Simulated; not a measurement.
# ZrN3H7O: results and run times by method

ZrN3H7O has 12 atoms, and is taken here as neutral and with spin multiplicity 3, which need not be its ground state. A run at the CCSD(T)/def2-SVP level (122 basis functions) needed 2.4 min, on 2 threads of an Arm Neoverse V2. Every run below took under five minutes.

Neighbour distances: Zr–O 1.94 Å, Zr–N 2.05 to 2.21 Å, O–H 0.96 Å, N–H 1.02 Å. Single points, computed with an electronic-structure code. Settings: unrestricted; core potential. Each run used 2 threads of an Arm Neoverse V2.
- MP2 (def2-TZVPP, 278 functions; 4 frozen orbitals): 27 s; energy −290.22581 hartree, correlation energy −1.22831 hartree
- CCSD(T) (def2-SVP, 122 functions; 4 frozen orbitals): 2.4 min; energy −289.69616 hartree, correlation energy −1.01184 hartree

No cost ratio is given, since the runs differ in settings.

Another geometry was used too. Neighbour distances: Zr–O 1.94 Å, Zr–N 2.05 Å, O–H 0.95 Å, N–H 1.02 Å. Single point, computed with an electronic-structure code. Settings: def2-TZVPD (254 functions); unrestricted; core potential. PBE0 took 3.0 min on 2 threads of an Arm Neoverse V2. Result: energy −290.56041 hartree.

The CCSD(T)/def2-SVP run was launched with `dft run input.yaml --threads 2 --pin off --max-ram 5220MiB --events-out events.jsonl --progress --plain --runs-dir runs`.

Times are wall-clock times, each measured once on a shared host, where other jobs can slow it. The times of the program are those of a development build of December 2026. Unless noted, its times include a search for a lower state from other starts. The results hold for the settings shown, and need not be converged.
